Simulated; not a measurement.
CH8GaSbSi: results and run times by method

CH8GaSbSi (SMILES C[Si][SbH2+][GaH3-]) has 12 atoms, and is taken here as neutral and with spin multiplicity 1. A run at the r²SCAN-D4/def2-SVP level (130 basis functions) took 2.8 s, on 2 threads of an Intel Xeon Platinum 8259CL (Cascade Lake). Every run below took under ten seconds.

Neighbour distances include: Ga–Sb 2.76 Å, Si–Sb 2.61 Å, Si–C 1.93 Å, Sb–H 1.69 Å. Single points, run with an electronic-structure code. Each run used 2 threads of an Intel Xeon Platinum 8259CL (Cascade Lake).

Method     Basis                     Energy (hartree)  Wall time  Notes
r²SCAN-D4  def2-SVP (130 functions)  −2497.08448       2.8 s      no search from other starts; core potential
HF         STO-3G (67 functions)     −8479.86610       1.2 s

No cost ratio is given, since the runs differ in settings.

The r²SCAN-D4/def2-SVP run was launched with:
    dft run input.yaml --threads 2 --pin off --max-ram 4350MiB --events-out events.jsonl --progress --plain --runs-dir runs

Each time is the wall time of a single run on a shared host, where other jobs can slow it. The times of the program are those of a development build of December 2026. Unless noted, its times include a search for a lower state from other starts. Results belong to these settings; their convergence is not shown here.
